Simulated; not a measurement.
How long does HSE06 take for In9Ga7N16?

The system is a periodic cell of composition In9Ga7N16. A run at the HSE06 level (96 atoms, 1×1×1 k mesh) took 51 s, on one NVIDIA GB300 GPU and 8 threads of an Arm Neoverse V2.

Cell: 96 atoms, space group P1, edges of 10.141, 11.697 and 10.971 Å, angles of 90°, 13.56 Å³ per atom. Single point with forces, populations and analysis of states, run with an electronic-structure code. Settings: plane waves to 420 eV with PAW; a 1×1×1 k mesh; no spin polarisation. HSE06 took 51 s on one NVIDIA GB300 GPU and 8 threads of an Arm Neoverse V2. Result: gap 1.57 eV, largest force 0.152 eV/Å.

Starting cell: 96 atoms, space group P1, edges of 10.143, 11.712 and 10.963 Å, angles of 90°, 13.57 Å³ per atom. Relaxation of the atoms and part of the cell, computed with an electronic-structure code. Further output: populations. Settings: plane waves to 420 eV with PAW; a 1×1×1 shifted k mesh; no spin polarisation; symmetry off. PBEsol took 12 s on one NVIDIA GB300 GPU and 8 threads of an Arm Neoverse V2. Result: relaxed volume 13.56 Å³/atom, gap 1.69 eV.

The HSE06 run was launched with:
    dft run in.yaml --threads 8 --pin off --max-ram 76000MiB --runs-dir r --events-out ev --progress --plain --backend cuda --devices 0,

Times are wall-clock times, each measured once on a shared host, where other jobs can slow it. Other jobs may have used the GPU too. The program was a development build of December 2026, and later builds may differ in speed. Gaps are read on the k mesh, which can miss the band edges. Results belong to these settings; their convergence is not shown here.
